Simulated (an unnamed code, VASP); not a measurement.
How long does r²SCAN take for Cr2Tl2S4?

The system is a slab of composition Cr2Tl2S4. A run at the r²SCAN+U level (8 atoms, 3×5×1 k mesh) needed 20 min in VASP, with 1 MPI rank on an Intel Xeon.

Cell: 8 atoms, edges of 7.615, 3.556 and 16.329 Å, angles of 90°, 90° and 90.1°. Single point with forces, stress and populations, computed with VASP 6.6.1. Settings: plane waves to 440 eV with PAW (Cr_pv, S, Tl_d); a 3×5×1 k mesh; spin-polarised. r²SCAN+U (U = 5.15 eV on Cr) took 20 min with 1 MPI rank on an Intel Xeon. Result: gap 0.77 eV, largest force 3.534 eV/Å.

The forces show that the atoms are well away from equilibrium. The time of r²SCAN+U includes a first step with PBE, which took 6.9 min.

Another structure of this composition, at the start: 8 atoms, edges of 3.610, 3.610 and 28.584 Å, angles of 90°, 90° and 120°. Relaxation of the atoms, computed with the unnamed code. Further output: populations and fields on a grid. Settings: plane waves to 420 eV with PAW; a 12×12×1 k mesh; spin-polarised; started from an earlier run; PBE. Result: no gap, net moment 7.41 μB.

Each step of the r²SCAN+U run was launched with:
    mpirun -np 1 vasp_std > vasp.out

Times are wall-clock times, each measured once on a shared host, where other jobs can slow it. Gaps lie between the cell's highest filled and lowest empty level on the k mesh. Results belong to these settings; their convergence is not shown here.
